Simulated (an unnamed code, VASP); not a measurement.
# GaSb at 4 levels of theory: results, times and hardware

The system is a crystal of composition GaSb. A run at the HSE06 level (2 atoms, 6×6×6 k mesh) took 18 min in VASP, with 1 MPI rank on an Intel Xeon.

Cell: 2 atoms, space group Pm-3m, edges of 3.582 Å, angles of 90°, 22.98 Å³ per atom. Single points, run with VASP 6.6.1. Settings: a 6×6×6 k mesh; no spin polarisation.

| Method | Basis | Gap (eV) | Pressure (GPa) | Wall time | Hardware |
| --- | --- | --- | --- | --- | --- |
| PBE | PAW (Ga_d, Sb), 520 eV | none | 1.0 | 9.2 s | 1 MPI rank, AMD EPYC 7R13 (Zen 3) |
| r²SCAN | PAW (Ga_d, Sb), 520 eV | none | −0.1 | 72 s | 1 MPI rank, AMD EPYC 7R13 (Zen 3) |
| HSE06 | PAW (Ga_d, Sb), 400 eV | none | −0.7 | 18 min | 1 MPI rank, Intel Xeon |

No ratio to PBE is drawn for r²SCAN or HSE06, because of different hardware or settings or possibly different loads on the hosts. The times of r²SCAN and HSE06 include a first step with PBE, which took 16 s and 3.8 s.

Starting cell: 2 atoms, space group Pm-3m, edges of 3.535 Å, angles of 90°, 22.10 Å³ per atom. Relaxation of cell and atoms, computed with the unnamed code. Settings: plane waves to 500 eV with PAW; a 6×6×6 k mesh; no spin polarisation; r²SCAN+rVV10. Result: relaxed volume 22.54 Å³/atom, no gap.

Each step of the HSE06 run was launched with `mpirun -np 1 vasp_std > vasp.out`.

Each time is the wall time of a single run on a shared host, where other jobs can slow it. Results belong to these settings; their convergence is not shown here.
